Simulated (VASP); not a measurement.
# Zr2IrSb3: results and run times by method

The system is a crystal of composition Zr2IrSb3. A run at the r²SCAN level (6 atoms, 9×9×4 k mesh) finished in 8.2 min in VASP, with 1 MPI rank on an Intel Xeon.

Starting cell: 6 atoms, space group P-4m2, edges of 3.919, 3.919 and 8.589 Å, angles of 90°, 21.98 Å³ per atom. Relaxation of the atoms, run with VASP 6.6.1. Settings: plane waves to 450 eV with PAW (Ir, Sb, Zr_sv); a 9×9×4 k mesh; no spin polarisation. PBEsol took 3.5 min with 4 MPI ranks on an Intel Xeon Platinum 8375C (Ice Lake). Result: no gap.

Another cell: 6 atoms, space group P-4m2, edges of 3.982, 3.982 and 8.789 Å, angles of 90°, 23.23 Å³ per atom. Single point with forces and stress, computed with VASP 6.6.1. Settings: plane waves to 550 eV with PAW (Ir, Sb, Zr_sv); a 9×9×4 k mesh; no spin polarisation. r²SCAN took 8.2 min with 1 MPI rank on an Intel Xeon. Result: no gap, pressure −5.2 GPa, largest force 0.950 eV/Å.

The forces show that the atoms are well away from equilibrium. The time of r²SCAN includes a first step with PBE, which took 2.6 min.

Each step of the r²SCAN run was launched with `mpirun -np 1 vasp_std > vasp.out`.

Each time is the wall time of a single run on a host shared with other jobs, which makes it rough. The results hold for the settings shown, and need not be converged.
